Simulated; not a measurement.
# The cost of calculations on C6H6SSi

C6H6SSi (SMILES CC(=S)C#CC#C[SiH3]) has 14 atoms, and is taken here as neutral and with spin multiplicity 1. A run at the CCSD(T)/def2-SVP level (150 basis functions) needed 31 s, on 4 threads of an Arm Neoverse V2.

Neighbour distances include: C–S 1.66 Å, Si–C 1.83 Å, C–C 1.24 to 1.51 Å, Si–H 1.50 Å. Single points, run with an electronic-structure code. Hardware for each run: 4 threads of an Arm Neoverse V2.
- MP2 (def2-TZVPP, 354 functions; 16 frozen orbitals): 14 s; energy −918.35424 hartree, correlation energy −1.22552 hartree
- CCSD(T) (def2-SVP, 150 functions; 16 frozen orbitals): 31 s; energy −917.74232 hartree, correlation energy −1.10779 hartree

No cost ratio is given, since the runs differ in settings.

Another geometry was used too. Neighbour distances include: C–S 1.64 Å, Si–C 1.85 Å, C–C 1.22 to 1.49 Å, Si–H 1.46 Å. Single point, run with an electronic-structure code. Settings: def2-SVP (150 functions); no search from other starts. r²SCAN-D4 took 1.7 s on 4 threads of an Arm Neoverse V2. Result: energy −919.22106 hartree.

The CCSD(T)/def2-SVP run was launched with `dft run input.yaml --threads 4 --pin off --max-ram 7830MiB --events-out events.jsonl --progress --plain --runs-dir runs`.

Each time is the wall time of a single run on a shared host, where other jobs can slow it. The program was a development build of December 2026, and later builds may differ in speed. Unless noted, its times include a search for a lower state from other starts. The results hold for the settings shown, and need not be converged.
